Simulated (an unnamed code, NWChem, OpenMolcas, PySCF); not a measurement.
C2H4F2: results and run times by method

C2H4F2 has 8 atoms, and is taken here with a charge of −1 and with spin multiplicity 2. A run at the CCSD(T)/def2-SVPD level (118 basis functions) needed 81 s in the unnamed code, on 1 thread of an AMD EPYC 9R45 (Zen 5).

Neighbour distances: C–F 1.38 Å, C–C 1.50 Å, C–H 1.09 to 1.10 Å. Single points, computed with the unnamed code. Settings: unrestricted. Each run used 1 thread of an AMD EPYC 9R45 (Zen 5).

Method   Basis                      Energy (hartree)  Correlation energy (hartree)  Wall time  Notes
PBE      def2-SVPD (118 functions)  −277.74295        –                             7.2 s
SVWN5    def2-SVPD (118 functions)  −276.04197        –                             3.6 s
r²SCAN   def2-SVPD (118 functions)  −277.89382        –                             13 s
HF       def2-SVPD (118 functions)  −276.63709        –                             4.8 s
B3LYP    6-31G* (68 functions)      −278.10056        –                             5.4 s
PBE0     def2-SVPD (118 functions)  −277.74787        –                             9.3 s
MP2      def2-SVPD (118 functions)  −277.32906        −0.69197                      4.5 s      4 frozen orbitals
CCSD(T)  def2-SVPD (118 functions)  −277.38069        −0.74360                      81 s       4 frozen orbitals

No ratio to PBE/def2-SVPD is drawn for the higher levels, because of different settings or searches for a lower state. The highest filled level lies above zero in at least one run, where the extra charge is then held only by the finite basis. MP2/def2-SVPD gives 93 % of the correlation energy of CCSD(T)/def2-SVPD.

The geometry is the same as above. Single points, run with PySCF 2.14.0. Settings: def2-SVPD (118 functions); unrestricted.

Method  Energy (hartree)  Hardware                         Notes
PBE     −277.74295        1 thread, AMD EPYC 9R45 (Zen 5)
r²SCAN  −277.89382        1 thread, Arm Neoverse V2
B3LYP   −278.04019        1 thread, Arm Neoverse V2
B2PLYP  −277.79642        1 thread, Arm Neoverse V1        4 frozen orbitals

The highest filled level lies above zero in at least one run, where the extra charge is then held only by the finite basis.

The geometry is the same as above. Single points, computed with OpenMolcas 26.06. Settings: def2-SVPD (118 functions); unrestricted. Each one ran with 1 thread of an Arm Neoverse V1.

Method  Energy (hartree)
PBE     −277.74295
r²SCAN  −277.89382
HF      −276.63709
B3LYP   −278.04019

The highest filled level lies above zero in at least one run, where the extra charge is then held only by the finite basis.

The geometry is the same as above. Single points, run with NWChem 7.3.0. Settings: def2-SVPD (118 functions); unrestricted. Each run used 1 thread of an Intel Xeon 6975P-C (Granite Rapids).

Method  Energy (hartree)  Correlation energy (hartree)  Notes
PBE     −277.74295        –
r²SCAN  −277.89385        –
HF      −276.63709        –
PBE0    −277.74786        –
MP2     −277.32906        −0.69197                      4 frozen orbitals

The highest filled level lies above zero in at least one run, where the extra charge is then held only by the finite basis.

The CCSD(T)/def2-SVPD run was launched with:
    dft run job.yaml --threads 1 --pin off --max-ram 3480MiB --events-out events.jsonl --progress --plain --runs-dir runs

Times are wall-clock times, each measured once on a shared host, where other jobs can slow it. The times of the unnamed code are those of a development build of December 2026. Unless noted, its times include a search for a lower state from other starts. Results belong to these settings; their convergence is not shown here.
